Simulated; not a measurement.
Timings for C2H6B2FLi: HF and r²SCAN

C2H6B2FLi has 12 atoms, and is taken here as neutral and with spin multiplicity 1. A run at the r²SCAN-D4/def2-SVP level (109 basis functions) needed 2.1 s, on 2 threads of an Intel Xeon at 2.7 GHz. Every run below took under ten seconds.

Neighbour distances include: B–F 1.48 Å, Li–F 1.74 Å, B–C 1.45 to 1.61 Å, Li–C 2.14 Å. Single points, run with an electronic-structure code. Each one ran with 2 threads of an Intel Xeon at 2.7 GHz.

Method     Basis                     Energy (hartree)  Wall time  Notes
r²SCAN-D4  def2-SVP (109 functions)  −236.63187        2.1 s      no search from other starts
HF         STO-3G (36 functions)     −232.48355        0.24 s

No ratio is drawn from the two times, since the runs differ in settings.

The r²SCAN-D4/def2-SVP run was launched with:
    dft run input.yaml --threads 2 --pin off --max-ram 4350MiB --events-out events.jsonl --progress --plain --runs-dir runs

Times are wall-clock times, each measured once on a shared host, where other jobs can slow it. The times of the program are those of a development build of December 2026. Unless noted, its times include a search for a lower state from other starts. The results hold for the settings shown, and need not be converged.
